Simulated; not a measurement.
# ZrH3: results and run times by method

ZrH3 has 4 atoms, and is taken here as neutral and with spin multiplicity 4, which need not be its ground state. A run at the CCSD(T)/def2-QZVPP level (171 basis functions) needed 71 s, on one NVIDIA H100 GPU and 2 threads of an AMD EPYC 7R13 (Zen 3). Every run below took under five minutes.

Neighbour distances: Zr–H 1.86 Å. Single points, computed with an electronic-structure code. Settings: core potential.

| Method | Basis | Energy (hartree) | Correlation energy (hartree) | Wall time | Hardware | Notes |
| --- | --- | --- | --- | --- | --- | --- |
| PBE | def2-SVP (46 functions) | −48.59958 | – | 23 s | 1 thread, Arm Neoverse V1 | unrestricted |
| revPBE | def2-SVP (46 functions) | −48.64294 | – | 23 s | 1 thread, Arm Neoverse V1 | unrestricted |
| r²SCAN | def2-SVP (46 functions) | −48.61540 | – | 65 s | 1 thread, Arm Neoverse V1 | unrestricted |
| HF | def2-SVP (46 functions) | −48.05721 | – | 1.5 s | 1 thread, Arm Neoverse V1 | unrestricted |
| B3LYP | def2-SVP (46 functions) | −48.61803 | – | 12 s | 1 thread, Arm Neoverse V1 | unrestricted |
| PBE0 | def2-SVP (46 functions) | −48.57382 | – | 11 s | 1 thread, Arm Neoverse V1 | unrestricted |
| ωB97M-V | def2-SVP (46 functions) | −48.47631 | – | 35 s | 1 thread, Arm Neoverse V1 | unrestricted |
| B2PLYP | def2-SVP (46 functions) | −48.41116 | – | 6.5 s | 1 thread, Arm Neoverse V1 | 4 frozen orbitals; unrestricted |
| MP2 | def2-SVP (46 functions) | −48.12443 | −0.07042 | 3.5 s | 1 thread, Arm Neoverse V1 | 4 frozen orbitals; restricted open-shell; also forces |
| CCSD(T) | def2-SVP (46 functions) | −48.15137 | −0.09416 | 16 s | 1 thread, Arm Neoverse V1 | 4 frozen orbitals; unrestricted |
| CCSD(T) | def2-QZVPP (171 functions) | −48.19896 | −0.11798 | 71 s | 1 × NVIDIA H100 + 2 threads, AMD EPYC 7R13 (Zen 3) | 4 frozen orbitals; unrestricted |
| CCSDT(Q) | def2-SVP (46 functions) | −48.15311 | −0.09591 | 48 s | 1 thread, Arm Neoverse V1 | 4 frozen orbitals; unrestricted |

No ratio to PBE/def2-SVP is drawn for the higher levels, because of different hardware or settings or searches for a lower state. CCSDT(Q)/def2-SVP lies 1.74 millihartree below CCSD(T)/def2-SVP. The T1 diagnostic reaches 0.061, so coupled cluster is less dependable here than usual.

Another geometry was used too. Neighbour distances: Zr–H 2.05 to 2.45 Å. Single points, computed with an electronic-structure code. Settings: def2-TZVPP (98 functions); unrestricted; core potential. Hardware for each run: one NVIDIA H100 GPU and 2 threads of an AMD EPYC 7R13 (Zen 3).

| Method | Energy (hartree) | Correlation energy (hartree) | Wall time | Notes |
| --- | --- | --- | --- | --- |
| PBE | −48.65551 | – | 11 s |  |
| RPA@PBE | −48.35857 | −0.24683 | 13 s | 4 frozen orbitals |

No ratio is drawn from the two times, because of searches for a lower state. A busy host probably lengthened the runs of PBE and RPA@PBE.

The CCSD(T)/def2-QZVPP run was launched with `dft run in.yaml --threads 2 --pin off --events-out ev --progress --plain --max-ram 24576MiB --backend cuda --devices 0, --max-vram 18GiB`.

Each time is the wall time of a single run on a host shared with other jobs, which makes it rough. Other jobs may have used the GPU too. The times of the program are those of a development build of December 2026. Unless noted, its times include a search for a lower state from other starts. Results belong to these settings; their convergence is not shown here.
